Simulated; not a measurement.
# The cost of calculations on Cs8F8

Cs8F8 has 16 atoms, and is taken here as neutral and with spin multiplicity 3, which need not be its ground state. A run at the PBE0-D4/def2-SVP level (304 basis functions) finished in 6.3 min, on 4 threads of an Intel Xeon at 2.5 GHz.

Neighbour distances: Cs–Cs 4.15 to 5.69 Å, Cs–F 2.73 to 2.91 Å. Single points, run with an electronic-structure code. Settings: def2-SVP (304 functions); unrestricted; no search from other starts; core potential. Hardware for each run: 4 threads of an Intel Xeon at 2.5 GHz.

| Method | Energy (hartree) | Wall time | Notes |
| --- | --- | --- | --- |
| PBE-D4 | −959.33631 | 3.6 min | started from an earlier run |
| PBE0-D4 | −959.21334 | 6.3 min |  |

No ratio is drawn from the two times, since the runs differ in settings.

The PBE0-D4 run was launched with `dft run in.yaml --threads 4 --pin off --events-out ev --progress --plain --max-ram 6963MiB`.

Times are wall-clock times, each measured once on a host shared with other jobs, which makes it rough. The program was a development build of December 2026, and later builds may differ in speed. Results belong to these settings; their convergence is not shown here.
